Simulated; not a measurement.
# How long does r²SCAN take for HfTi3O8?

The system is a crystal of composition HfTi3O8. A relaxation of cell and atoms at the r²SCAN level (12 atoms, 6×6×6 k mesh) needed 3.2 min, on 2 threads of an Intel Xeon Platinum 8488C (Sapphire Rapids). Every run below took under five minutes.

Starting cell: 12 atoms, space group P-42m, edges of 4.836, 4.836 and 5.205 Å, angles of 90°, 10.14 Å³ per atom. Relaxation of cell and atoms, computed with an electronic-structure code. Further output: fields on a grid. Settings: plane waves to 500 eV with PAW; a 6×6×6 k mesh; no spin polarisation. r²SCAN took 3.2 min on 2 threads of an Intel Xeon Platinum 8488C (Sapphire Rapids). Result: relaxed volume 10.11 Å³/atom, gap 2.87 eV.

Starting cell: 12 atoms, space group P-42m, edges of 4.868, 4.868 and 5.322 Å, angles of 90°, 10.51 Å³ per atom. Relaxation of cell and atoms, run with an electronic-structure code. Settings: plane waves to 420 eV with PAW; a 6×6×4 k mesh; no spin polarisation. PBE took 2.2 min on 2 threads of an Intel Xeon Platinum 8259CL (Cascade Lake). Result: relaxed volume 10.43 Å³/atom, gap 2.45 eV.

The r²SCAN run was launched with `dft run input.yaml --threads 2 --pin off --max-ram 5120MiB --backend cpu --events-out ev --progress --plain --runs-dir out`.

Each time is the wall time of a single run on a shared host, where other jobs can slow it. The program was a development build of December 2026, and later builds may differ in speed. Gaps are read on the k mesh, which can miss the band edges. The results hold for the settings shown, and need not be converged.
